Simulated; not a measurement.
The cost of calculations on C3H10B2N2

C3H10B2N2 (SMILES BN1CCNB1C) has 17 atoms, and is taken here as neutral and with spin multiplicity 3, which need not be its ground state. A run at the PBE0/def2-SVPD level (220 basis functions) took 19 s, on 4 threads of an Arm Neoverse V1. Every run below took under a minute.

Neighbour distances include: C–N 1.46 to 1.48 Å, C–C 1.54 Å, B–N 1.40 to 1.47 Å, B–C 1.57 Å. Single point, run with an electronic-structure code. Settings: def2-SVPD (220 functions); unrestricted. PBE0 took 19 s on 4 threads of an Arm Neoverse V1. Result: energy −278.94224 hartree.

Another geometry was used too. Neighbour distances include: C–N 1.45 to 1.46 Å, C–C 1.54 Å, B–N 1.39 to 1.45 Å, B–C 1.58 Å. Single point, computed with an electronic-structure code. Settings: def2-SVP (148 functions); unrestricted; no search from other starts. r²SCAN-D4 took 5.1 s on 4 threads of an Arm Neoverse V1. Result: energy −279.09814 hartree.

The PBE0/def2-SVPD run was launched with:
    dft run input.yaml --threads 4 --pin off --max-ram 7830MiB --events-out events.jsonl --progress --plain --runs-dir runs

Times are wall-clock times, each measured once on a shared host, where other jobs can slow it. The times of the program are those of a development build of December 2026. Unless noted, its times include a search for a lower state from other starts. Results belong to these settings; their convergence is not shown here.
